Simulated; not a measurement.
# C2H5Cu: results and run times by method

C2H5Cu has 8 atoms, and is taken here with a charge of −1 and with spin multiplicity 2. A run at the CCSD(T)/def2-TZVPD level (167 basis functions) took 2.2 min, on 4 threads of an Arm Neoverse V1, building on an earlier run.

Neighbour distances: Cu–C 2.07 Å, C–C 1.36 Å, Cu–H 1.51 Å, C–H 1.09 Å. Single points, computed with an electronic-structure code. Settings: def2-TZVPD (167 functions); unrestricted; no search from other starts; started from an earlier run. Hardware for each run: 4 threads of an Arm Neoverse V1.

| Method | Energy (hartree) | Correlation energy (hartree) | Wall time | Notes |
| --- | --- | --- | --- | --- |
| PBE-D4 | −1719.39529 | – | 3.4 s |  |
| r²SCAN-D4 | −1719.68286 | – | 7.5 s |  |
| PBE0-D4 | −1719.39323 | – | 4.3 s |  |
| CCSD(T) | −1718.34090 | −0.83013 | 2.2 min | 11 frozen orbitals |

No ratio to PBE-D4 is drawn for r²SCAN-D4, PBE0-D4 or CCSD(T), because of different settings or a start from an earlier run. The highest filled level lies above zero in at least one run, where the extra charge is then held only by the finite basis.

The CCSD(T) run was launched with `dft run in.yaml --threads 4 --pin off --events-out ev --progress --plain --max-ram 3916MiB`.

Times are wall-clock times, each measured once on a shared host, where other jobs can slow it. The program was a development build of December 2026, and later builds may differ in speed. Results belong to these settings; their convergence is not shown here.
